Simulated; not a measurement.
# The cost of calculations on C4H7BN2

C4H7BN2 (SMILES NB1C=CC=C1N) has 14 atoms, and is taken here as neutral and with spin multiplicity 1. A run at the CCSD(T)/def2-SVP level (133 basis functions) needed 13 s, on 2 threads of an Intel Xeon 6975P-C (Granite Rapids).

Neighbour distances include: C–N 1.38 Å, C–C 1.36 to 1.49 Å, B–N 1.39 Å, B–C 1.57 to 1.62 Å. Single points, run with an electronic-structure code. Each run used 2 threads of an Intel Xeon 6975P-C (Granite Rapids).
- MP2 (def2-TZVPP, 315 functions; 7 frozen orbitals): 9.3 s; energy −290.39524 hartree, correlation energy −1.14389 hartree
- CCSD(T) (def2-SVP, 133 functions; 7 frozen orbitals): 13 s; energy −289.95321 hartree, correlation energy −1.02545 hartree

No cost ratio is given, since the runs differ in settings.

Another geometry was used too. Neighbour distances include: C–N 1.38 Å, C–C 1.34 to 1.46 Å, B–N 1.38 Å, B–C 1.56 to 1.60 Å. Single point, computed with an electronic-structure code. Settings: def2-SVP (133 functions); no search from other starts. r²SCAN-D4 took 1.4 s on 2 threads of an Intel Xeon 6975P-C (Granite Rapids). Result: energy −290.61866 hartree, HOMO–LUMO gap 2.07 eV.

The CCSD(T)/def2-SVP run was launched with `dft run input.yaml --threads 2 --pin off --max-ram 5220MiB --events-out events.jsonl --progress --plain --runs-dir runs`.

Each time is the wall time of a single run on a host shared with other jobs, which makes it rough. The times of the program are those of a development build of December 2026. Unless noted, its times include a search for a lower state from other starts. The results hold for the settings shown, and need not be converged.
